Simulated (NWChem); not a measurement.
# CH7AlSSi at 2 levels of theory: results, times and hardware

CH7AlSSi has 11 atoms, and is taken here as neutral and with spin multiplicity 1. A run at the CCSD(T)/3-21G level (62 basis functions) finished in 59 s in NWChem, on 1 thread of an Intel Xeon Platinum 8259CL (Cascade Lake). Every run below took under five minutes.

Neighbour distances include: Al–S 2.18 Å, Si–C 1.89 Å, S–H 1.34 Å, Si–H 1.53 Å. No bond of normal length joins AlH3S and CH4Si, which come within 3.65 Å. Single point, computed with NWChem 7.3.0. Settings: 3-21G (62 functions). CCSD(T) (16 frozen orbitals) took 59 s on 1 thread of an Intel Xeon Platinum 8259CL (Cascade Lake). Result: energy −965.51745 hartree, correlation energy −0.28670 hartree.

Another geometry was used too. Neighbour distances include: Al–S 2.18 Å, Si–C 1.89 Å, S–H 1.34 Å, Si–H 1.53 Å. No bond of normal length joins AlH3S and CH4Si, which come within 2.42 Å. Single point, run with NWChem 7.3.0. Settings: 6-31G* (82 functions). B97-D took 30 s on 1 thread of an Intel Xeon Platinum 8259CL (Cascade Lake). Result: energy −972.29026 hartree, dipole 1.94 D.

The CCSD(T)/3-21G run was launched with `nwchem calc.nw > calc.out`.

Each time is the wall time of a single run on a host shared with other jobs, which makes it rough. The results hold for the settings shown, and need not be converged.
